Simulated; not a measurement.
# Timings for Sn5S5: PBE, MP2 and more

Sn5S5 has 10 atoms, and is taken here as neutral and with spin multiplicity 1. A run at the MP2/def2-SVP level (220 basis functions) needed 12 s, on 4 threads of an Arm Neoverse V2, building on an earlier run. Every run below took under a minute.

Neighbour distances: Sn–S 2.39 to 2.63 Å. Single points, computed with an electronic-structure code. Settings: no search from other starts. Each one ran with 4 threads of an Arm Neoverse V2.

| Method | Basis | Energy (hartree) | Correlation energy (hartree) | HOMO–LUMO gap (eV) | Wall time | Notes |
| --- | --- | --- | --- | --- | --- | --- |
| PBE-D4 | def2-TZVP (435 functions) | −3062.22709 | – | 1.92 | 12 s | core potential; started from an earlier run |
| r²SCAN-D4 | def2-TZVP (435 functions) | −3063.30713 | – | 2.14 | 30 s | core potential; started from an earlier run |
| HF | STO-3G (180 functions) | −31782.73632 | – | 7.43 | 11 s |  |
| BHLYP-D4 | def2-TZVP (435 functions) | −3062.70607 | – | 4.68 | 38 s | core potential; started from an earlier run |
| PBE0-D4 | def2-TZVP (435 functions) | −3062.39504 | – | 3.31 | 41 s | core potential; started from an earlier run |
| PBE0-DH | def2-mTZVPP (315 functions) | −3061.73275 | – | – | 33 s | 45 frozen orbitals; core potential |
| MP2 | def2-SVP (220 functions) | −3055.28488 | −1.09520 | – | 12 s | 45 frozen orbitals; core potential; started from an earlier run |

No ratio to PBE-D4/def2-TZVP is drawn for the higher levels, because of different settings or a start from an earlier run.

The MP2/def2-SVP run was launched with `dft run in.yaml --threads 4 --pin off --events-out ev --progress --plain --max-ram 6963MiB`.

Each time is the wall time of a single run on a host shared with other jobs, which makes it rough. The times of the program are those of a development build of December 2026. The results hold for the settings shown, and need not be converged.
